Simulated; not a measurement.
# C4HFN2S: results and run times by method

C4HFN2S (SMILES C#Cc1nc(F)ns1) has 9 atoms, and is taken here as neutral and with spin multiplicity 1. A run at the r²SCAN-D4/def2-SVP level (121 basis functions) needed 2.0 s, on 2 threads of an Intel Xeon at 2.7 GHz. Every run below took under ten seconds.

Neighbour distances include: N–S 1.62 Å, C–S 1.76 Å, C–F 1.31 Å, C–N 1.30 to 1.34 Å. Single points, computed with an electronic-structure code. Hardware for each run: 2 threads of an Intel Xeon at 2.7 GHz.

| Method | Basis | Energy (hartree) | Wall time | Notes |
| --- | --- | --- | --- | --- |
| r²SCAN-D4 | def2-SVP (121 functions) | −759.86727 | 2.0 s | no search from other starts |
| HF | STO-3G (45 functions) | −748.77537 | 0.39 s |  |

No cost ratio is given, since the runs differ in settings.

The r²SCAN-D4/def2-SVP run was launched with `dft run input.yaml --threads 2 --pin off --max-ram 4350MiB --events-out events.jsonl --progress --plain --runs-dir runs`.

Times are wall-clock times, each measured once on a host shared with other jobs, which makes it rough. The program was a development build of December 2026, and later builds may differ in speed. Unless noted, its times include a search for a lower state from other starts. Results belong to these settings; their convergence is not shown here.
